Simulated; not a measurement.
# Timings for CH9NSi3: PBE, CCSD(T) and more

CH9NSi3 (SMILES N[SiH]1C[SiH]1[SiH3]) has 14 atoms, and is taken here as neutral and with spin multiplicity 1. A run at the CCSD(T)/def2-TZVPP level (314 basis functions) needed 15 min, on 4 threads of an Arm Neoverse V1.

Neighbour distances include: Si–Si 2.27 to 2.32 Å, Si–N 1.72 Å, Si–C 1.86 to 1.94 Å, Si–H 1.48 to 1.49 Å. Single points, computed with an electronic-structure code. Hardware for each run: 4 threads of an Arm Neoverse V1.

| Method | Basis | Energy (hartree) | Correlation energy (hartree) | HOMO–LUMO gap (eV) | Dipole (D) | Wall time | Notes |
| --- | --- | --- | --- | --- | --- | --- | --- |
| PBE-D4 | def2-TZVPP (314 functions) | −966.24367 | – | 3.84 | 1.85 | 3.7 s | also forces |
| r²SCAN-D4 | def2-TZVPP (314 functions) | −966.67929 | – | 4.29 | 1.83 | 7.0 s | also forces |
| PBE0-D4 | def2-TZVPP (314 functions) | −966.34129 | – | 5.66 | – | 5.0 s |  |
| ωB97M-V | def2-TZVPP (314 functions) | −966.68678 | – | 9.32 | 1.70 | 18 s | also forces |
| ωB97X-V | def2-TZVPP (314 functions) | −966.64436 | – | 9.79 | – | 13 s |  |
| B2PLYP | def2-TZVPP (314 functions) | −966.35732 | – | – | – | 8.5 s | 17 frozen orbitals |
| MP2 | def2-QZVPP (594 functions) | −965.25195 | −0.80977 | – | – | 38 s | 17 frozen orbitals |
| CCSD(T) | def2-TZVPP (314 functions) | −965.26845 | −0.85759 | – | – | 15 min | 17 frozen orbitals |

At the same numerical settings on the same kind of machine, r²SCAN-D4/def2-TZVPP took about 1.9 times as long as PBE-D4/def2-TZVPP, and ωB97M-V/def2-TZVPP about 4.9 times. No ratio to PBE-D4/def2-TZVPP is drawn for the other higher levels, since the runs differ in settings.

The CCSD(T)/def2-TZVPP run was launched with `dft run in.yaml --threads 4 --pin off --events-out ev --progress --plain --max-ram 10444MiB`.

Each time is the wall time of a single run on a shared host, where other jobs can slow it. The program was a development build of December 2026, and later builds may differ in speed. Unless noted, its times include a search for a lower state from other starts. The results hold for the settings shown, and need not be converged.
